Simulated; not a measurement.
# Timings for La36SO53: PBE and r²SCAN

The system is a supercell of composition La36SO53 with a charge of −1 per cell. A run at the r²SCAN level (90 atoms, 1×1×1 k mesh) needed 35 s, on 8 threads of an Intel Xeon 6975P-C (Granite Rapids). Every run below took under a minute.

Cell: 90 atoms, edges of 11.822, 11.822 and 12.376 Å, angles of 90°, 90° and 120°, 16.64 Å³ per atom. Single points with forces, computed with an electronic-structure code. Settings: a 1×1×1 k mesh; spin-polarised; total moment held. Hardware for each run: 8 threads of an Intel Xeon 6975P-C (Granite Rapids).

| Method | Basis | Gap (eV) | Largest force (eV/Å) | Net moment (μB) | Wall time | Notes |
| --- | --- | --- | --- | --- | --- | --- |
| PBE | PAW (an earlier set), 420 eV | 0.21 | 0.022 | 1.00 | 8.4 s | started from an earlier run |
| r²SCAN | PAW (an earlier set), 500 eV | 0.17 | 0.093 | 1.00 | 35 s |  |

No ratio is drawn from the two times, since the runs differ in settings.

The r²SCAN run was launched with `dft run input.yaml --threads 8 --pin off --max-ram 19783MiB --backend cpu --events-out ev --progress --plain --runs-dir out`.

Times are wall-clock times, each measured once on a shared host, where other jobs can slow it. The program was a development build of December 2026, and later builds may differ in speed. With spin, its times can include a search for a lower state. Gaps lie between the cell's highest filled and lowest empty level on the k mesh. Results belong to these settings; their convergence is not shown here.
